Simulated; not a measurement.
# C5H6N2O at 3 levels of theory: results, times and hardware

C5H6N2O (SMILES Nc1ccn(C=O)c1) has 14 atoms, and is taken here as neutral and with spin multiplicity 1. A run at the CCSD(T)/def2-SVP level (142 basis functions) needed 97 s, on 2 threads of an Intel Xeon at 2.5 GHz (Skylake/Cascade Lake). Every run below took under five minutes.

Neighbour distances include: C–O 1.21 Å, C–N 1.39 to 1.40 Å, C–C 1.37 to 1.45 Å, N–H 1.01 Å. Single points, computed with an electronic-structure code. Each one ran with 2 threads of an Intel Xeon at 2.5 GHz (Skylake/Cascade Lake).
- MP2 (def2-TZVPP, 332 functions; 8 frozen orbitals): 37 s; energy −378.14963 hartree, correlation energy −1.42766 hartree
- CCSD(T) (def2-SVP, 142 functions; 8 frozen orbitals): 97 s; energy −377.54094 hartree, correlation energy −1.24690 hartree

No ratio is drawn from the two times, since the runs differ in settings.

Another geometry was used too. Neighbour distances include: C–O 1.20 Å, C–N 1.36 to 1.39 Å, C–C 1.36 to 1.43 Å, N–H 1.01 Å. Single point, run with an electronic-structure code. Settings: def2-SVP (142 functions); no search from other starts. r²SCAN-D4 took 5.7 s on 2 threads of an Intel Xeon at 2.5 GHz (Skylake/Cascade Lake). Result: energy −378.37442 hartree, HOMO–LUMO gap 3.36 eV.

The CCSD(T)/def2-SVP run was launched with `dft run input.yaml --threads 2 --pin off --max-ram 5220MiB --events-out events.jsonl --progress --plain --runs-dir runs`.

Times are wall-clock times, each measured once on a shared host, where other jobs can slow it. The program was a development build of December 2026, and later builds may differ in speed. Unless noted, its times include a search for a lower state from other starts. Results belong to these settings; their convergence is not shown here.
